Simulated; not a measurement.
# How long does PBE0 take for K2PtCl4?

The system is a crystal of composition K2PtCl4. A run at the PBE0 level (7 atoms, 4×4×6 k mesh) finished in 2.0 min, on 2 threads of an Intel Xeon 6975P-C (Granite Rapids). Every run below took under five minutes.

Starting cell: 7 atoms, space group P4/mmm, edges of 6.977, 6.977 and 4.103 Å, angles of 90°, 28.53 Å³ per atom. Relaxations of cell and atoms, computed with an electronic-structure code. Settings: a 4×4×6 k mesh; no spin polarisation. Each one ran with 2 threads of an Intel Xeon 6975P-C (Granite Rapids).

| Method | Basis | Relaxed volume (Å³/atom) | Gap (eV) | Wall time |
| --- | --- | --- | --- | --- |
| PBE | PAW, 420 eV | 30.94 | 1.84 | 18 s |
| PBEsol | PAW, 420 eV | 28.54 | 1.85 | 13 s |
| r²SCAN | PAW, 500 eV | 29.16 | 2.17 | 36 s |

No ratio to PBE is drawn for r²SCAN, since the runs differ in settings.

Another cell: 7 atoms, space group P4/mmm, edges of 7.034, 7.034 and 4.126 Å, angles of 90°, 29.16 Å³ per atom. Single point with forces, stress, DOS, Bader charges, populations and fields on a grid, computed with an electronic-structure code. Settings: plane waves to 420 eV with PAW; a 4×4×6 k mesh; no spin polarisation. PBE0 took 2.0 min on 2 threads of an Intel Xeon 6975P-C (Granite Rapids). Result: gap 4.13 eV, pressure 0.2 GPa, largest force 0.130 eV/Å.

The PBE0 run was launched with `dft run input.yaml --threads 2 --pin off --max-ram 5632MiB --backend cpu --events-out ev --progress --plain --runs-dir out`.

Times are wall-clock times, each measured once on a shared host, where other jobs can slow it. The times of the program are those of a development build of December 2026. Gaps are read on the k mesh, which can miss the band edges. The results hold for the settings shown, and need not be converged.
